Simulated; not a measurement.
# C3H8AlBr: results and run times by method

C3H8AlBr (SMILES C[CH2][Al]([CH3])[Br]) has 13 atoms, and is taken here as neutral and with spin multiplicity 1. A run at the CCSD(T)/def2-SVP level (132 basis functions) finished in 41 s, on 2 threads of an Intel Xeon at 2.5 GHz (Skylake/Cascade Lake). Every run below took under a minute.

Neighbour distances: Al–Br 2.29 Å, Al–C 1.96 to 1.97 Å, C–C 1.54 Å, C–H 1.10 to 1.11 Å. Single points, computed with an electronic-structure code. Hardware for each run: 2 threads of an Intel Xeon at 2.5 GHz (Skylake/Cascade Lake).

| Method | Basis | Energy (hartree) | Correlation energy (hartree) | HOMO–LUMO gap (eV) | Dipole (D) | Wall time | Notes |
| --- | --- | --- | --- | --- | --- | --- | --- |
| PBE0 | def2-SVPD (189 functions) | −2934.77800 | – | 6.68 | 2.25 | 16 s | also forces |
| MP2 | def2-TZVPP (295 functions) | −2933.61845 | −0.88351 | – | – | 23 s | 17 frozen orbitals |
| CCSD(T) | def2-SVP (132 functions) | −2933.00668 | −0.80039 | – | – | 41 s | 17 frozen orbitals |

No ratio to PBE0/def2-SVPD is drawn for MP2/def2-TZVPP or CCSD(T)/def2-SVP, since the runs differ in settings.

Another geometry was used too. Neighbour distances: Al–Br 2.27 Å, Al–C 1.98 to 2.00 Å, C–C 1.54 Å, C–H 1.09 to 1.10 Å. Single point, run with an electronic-structure code. Settings: def2-SVP (132 functions); no search from other starts. r²SCAN-D4 took 4.2 s on 2 threads of an Intel Xeon at 2.5 GHz (Skylake/Cascade Lake). Result: energy −2935.21427 hartree, HOMO–LUMO gap 5.18 eV.

The CCSD(T)/def2-SVP run was launched with `dft run input.yaml --threads 2 --pin off --max-ram 5220MiB --events-out events.jsonl --progress --plain --runs-dir runs`.

Times are wall-clock times, each measured once on a host shared with other jobs, which makes it rough. The program was a development build of December 2026, and later builds may differ in speed. Unless noted, its times include a search for a lower state from other starts. The results hold for the settings shown, and need not be converged.
